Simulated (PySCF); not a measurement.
# Timings for C5H3F3OS: LDA, PBE0 and more

C5H3F3OS (SMILES FC(F)(F)Sc1ccoc1) has 13 atoms, and is taken here as neutral and with spin multiplicity 1. An NMR calculation at the PBE0/pcSseg-1 level (192 basis functions) took 39 s in PySCF, on 1 thread of an Intel Xeon Platinum 8488C (Sapphire Rapids).

Neighbour distances include: C–S 1.77 to 1.83 Å, C–F 1.33 to 1.34 Å, C–O 1.33 to 1.34 Å, C–C 1.36 to 1.42 Å. NMR calculations, computed with PySCF 2.14.0 (with in-house routines). Settings: density fitting. Hardware for each run: 1 thread of an Intel Xeon Platinum 8488C (Sapphire Rapids).
- LDA (pcSseg-1, 192 functions): 27 s; mean C shielding 40.7 ppm, mean H shielding 23.86 ppm, HOMO–LUMO gap 4.70 eV
- LC-ωPBE (pcSseg-0, 100 functions; also field gradients): 32 s; mean C shielding 50.3 ppm, mean H shielding 25.79 ppm, HOMO–LUMO gap 11.98 eV
- PBE0 (pcSseg-1, 192 functions; also field gradients and fields on a grid): 39 s; mean C shielding 49.3 ppm, mean H shielding 24.20 ppm, HOMO–LUMO gap 6.71 eV

No ratio to LDA/pcSseg-1 is drawn for LC-ωPBE/pcSseg-0 or PBE0/pcSseg-1, since the runs differ in settings.

Each time is the wall time of a single run on a host shared with other jobs, which makes it rough. Results belong to these settings; their convergence is not shown here.
